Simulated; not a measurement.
# Timings for C14H24HfO6: PBE, PBE0 and more

C14H24HfO6 has 45 atoms, and is taken here as neutral and with spin multiplicity 3, which need not be its ground state. A run at the PBE0-D4/def2-TZVP level (804 basis functions) finished in 33 s, on one NVIDIA H100 GPU and 2 threads of an AMD EPYC 7R13 (Zen 3). Every run below took under a minute.

Neighbour distances: Hf–O 1.95 to 2.21 Å, C–O 1.28 to 1.39 Å, C–C 1.41 to 1.53 Å, C–H 1.10 to 1.12 Å. Single points, run with an electronic-structure code. Settings: def2-TZVP (804 functions); unrestricted; no search from other starts; density fitting; core potential. Each one ran with one NVIDIA H100 GPU and 2 threads of an AMD EPYC 7R13 (Zen 3).
- PBE-D4 (started from an earlier run): 35 s; energy −1046.76742 hartree
- r²SCAN-D4 (started from an earlier run): 30 s; energy −1047.41351 hartree
- PBE0-D4: 33 s; energy −1046.78019 hartree

No ratio to PBE-D4 is drawn for r²SCAN-D4 or PBE0-D4, because of different settings or a start from an earlier run.

The PBE0-D4 run was launched with `dft run in.yaml --threads 2 --pin off --events-out ev --progress --plain --max-ram 32768MiB --backend cuda --devices 0, --max-vram 18GiB`.

Each time is the wall time of a single run on a host shared with other jobs, which makes it rough. Other jobs may have used the GPU too. The program was a development build of December 2026, and later builds may differ in speed. Results belong to these settings; their convergence is not shown here.
